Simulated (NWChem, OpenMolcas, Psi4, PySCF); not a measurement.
# What PBE and CCSD(T) cost for C4H11N

C4H11N (SMILES CC(C)(C)N) has 16 atoms, and is taken here as neutral and with spin multiplicity 1. A run at the CCSD(T)/6-31G* level (92 basis functions) took 6.0 min in NWChem, on 1 thread of an Intel Xeon Platinum 8488C (Sapphire Rapids).

Neighbour distances: C–N 1.46 Å, C–C 1.52 to 1.53 Å, N–H 1.01 Å, C–H 1.09 Å. Single points, run with NWChem 7.3.0.

| Method | Basis | Energy (hartree) | Correlation energy (hartree) | HOMO–LUMO gap (eV) | Dipole (D) | Wall time | Hardware | Notes |
| --- | --- | --- | --- | --- | --- | --- | --- | --- |
| PBE | def2-SVP (125 functions) | −213.34391 | – | 5.62 | 1.11 | 53 s | 1 thread, Intel Xeon Platinum 8488C (Sapphire Rapids) | also forces |
| r²SCAN | 6-31G* (92 functions) | −213.65358 | – | – | 1.24 | 54 s | 1 thread, Intel Xeon Platinum 8375C (Ice Lake) | also forces |
| HF | def2-SVP (125 functions) | −212.17415 | – | – | – | 41 s | 1 thread, Intel Xeon Platinum 8488C (Sapphire Rapids) | also forces |
| B3LYP | 6-31G* (97 functions) | −213.80247 | – | 8.07 | 1.23 | 42 s | 1 thread, Intel Xeon Platinum 8488C (Sapphire Rapids) | Cartesian functions; also forces |
| PBE0 | def2-SVP (125 functions) | −213.38861 | – | 8.06 | 1.18 | 53 s | 1 thread, Intel Xeon Platinum 8488C (Sapphire Rapids) | also forces |
| B2PLYP | 6-31G* (92 functions) | −213.51792 | – | – | – | 20 s | 1 thread, AMD EPYC 9R45 (Zen 5) | 5 frozen orbitals |
| MP2 | 6-31G* (92 functions) | −213.01013 | −0.69024 | – | – | 52 s | 1 thread, Intel Xeon Platinum 8488C (Sapphire Rapids) | 5 frozen orbitals; also forces |
| CCSD(T) | 6-31G* (92 functions) | −213.09200 | −0.77211 | – | – | 6.0 min | 1 thread, Intel Xeon Platinum 8488C (Sapphire Rapids) | 5 frozen orbitals |

At the same numerical settings on the same kind of machine, PBE0/def2-SVP took about as long as PBE/def2-SVP. No ratio to PBE/def2-SVP is drawn for the other higher levels, since the runs differ in hardware or settings. MP2/6-31G* gives 89 % of the correlation energy of CCSD(T)/6-31G*.

Another geometry was used too. Neighbour distances: C–N 1.46 Å, C–C 1.53 Å, N–H 1.02 Å, C–H 1.10 Å. NMR calculations, computed with PySCF 2.14.0 (with in-house routines). Settings: pcSseg-1 (140 functions); density fitting. Hardware for each run: 1 thread of an Arm Neoverse V1.

| Method | Mean C shielding (ppm) | Mean H shielding (ppm) | HOMO–LUMO gap (eV) |
| --- | --- | --- | --- |
| PBE | 141.6 | 30.24 | 5.58 |
| B3LYP | 141.1 | 30.44 | 7.37 |

Neighbour distances: C–N 1.46 Å, C–C 1.52 to 1.53 Å, N–H 1.01 Å, C–H 1.09 Å. Single points, run with OpenMolcas 26.06. Settings: 6-31G* (92 functions). Each run used 1 thread of an Arm Neoverse V2.

| Method | Energy (hartree) | Correlation energy (hartree) | HOMO–LUMO gap (eV) | Dipole (D) | Notes |
| --- | --- | --- | --- | --- | --- |
| PBE | −213.48958 | – | 6.17 | 1.19 | also forces |
| r²SCAN | −213.65357 | – | 7.08 | 1.24 | also forces |
| HF | −212.31989 | – | 15.97 | 1.34 | also forces |
| PBE0 | −213.53407 | – | 8.71 | 1.26 | also forces |
| B2PLYP | −213.51792 | – | – | – | 5 frozen orbitals |
| MP2 | −213.01013 | −0.69024 | – | – | 5 frozen orbitals |

The geometry is the same as just above. Single points, computed with Psi4 1.11.

| Method | Basis | Energy (hartree) | Correlation energy (hartree) | HOMO–LUMO gap (eV) | Dipole (D) | Hardware | Notes |
| --- | --- | --- | --- | --- | --- | --- | --- |
| PBE-D3(BJ) | def2-SVP (125 functions) | −213.35660 | – | 5.62 | 1.11 | 1 thread, AMD EPYC 7R43 (Zen 3) | density fitting |
| HF | def2-SVP (125 functions) | −212.17407 | – | 14.83 | 1.28 | 1 thread, Intel Xeon 6975P-C (Granite Rapids) | density fitting |
| ωB97M-V | 6-31G* (92 functions) | −213.66922 | – | 12.98 | 1.25 | 1 thread, AMD EPYC 9R45 (Zen 5) |  |
| MP2 | 6-31G* (92 functions) | −213.01013 | −0.69024 | – | – | 1 thread, AMD EPYC 9R45 (Zen 5) | 5 frozen orbitals |
| CCSD(T) | 6-31G* (92 functions) | −213.09200 | −0.77211 | – | – | 1 thread, AMD EPYC 7R13 (Zen 3) | 5 frozen orbitals |

No ratio to PBE-D3(BJ)/def2-SVP is drawn for ωB97M-V/6-31G*, MP2/6-31G* or CCSD(T)/6-31G*, since the runs differ in hardware and settings. MP2/6-31G* gives 89 % of the correlation energy of CCSD(T)/6-31G*.

The CCSD(T)/6-31G* (NWChem) run was launched with `nwchem struct.nw > struct.out`.

Each time is the wall time of a single run on a host shared with other jobs, which makes it rough. The results hold for the settings shown, and need not be converged.
